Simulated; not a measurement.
# The cost of calculations on CuSi2H3Cl

CuSi2H3Cl (SMILES [SiH2+][SiH](Cl)[Cu]) has 7 atoms, and is taken here with a charge of +1 and with spin multiplicity 1. A run at the r²SCAN-D4/def2-SVP level (100 basis functions) took 2.1 s, on 1 thread of an Intel Xeon 6975P-C (Granite Rapids). Every run below took under ten seconds.

Neighbour distances: Cu–Si 2.30 Å, Si–Cl 2.09 Å, Si–Si 2.40 Å, Si–H 1.47 to 1.50 Å. Single points, computed with an electronic-structure code. Hardware for each run: 1 thread of an Intel Xeon 6975P-C (Granite Rapids).
- r²SCAN-D4 (def2-SVP, 100 functions; no search from other starts): 2.1 s; energy −2680.57736 hartree, HOMO–LUMO gap 1.32 eV
- HF (STO-3G, 48 functions): 2.0 s; energy −2647.65958 hartree

No ratio is drawn from the two times, since the runs differ in settings.

The r²SCAN-D4/def2-SVP run was launched with `dft run input.yaml --threads 1 --pin off --max-ram 2610MiB --events-out events.jsonl --progress --plain --runs-dir runs`.

Each time is the wall time of a single run on a host shared with other jobs, which makes it rough. The times of the program are those of a development build of December 2026. Unless noted, its times include a search for a lower state from other starts. The results hold for the settings shown, and need not be converged.
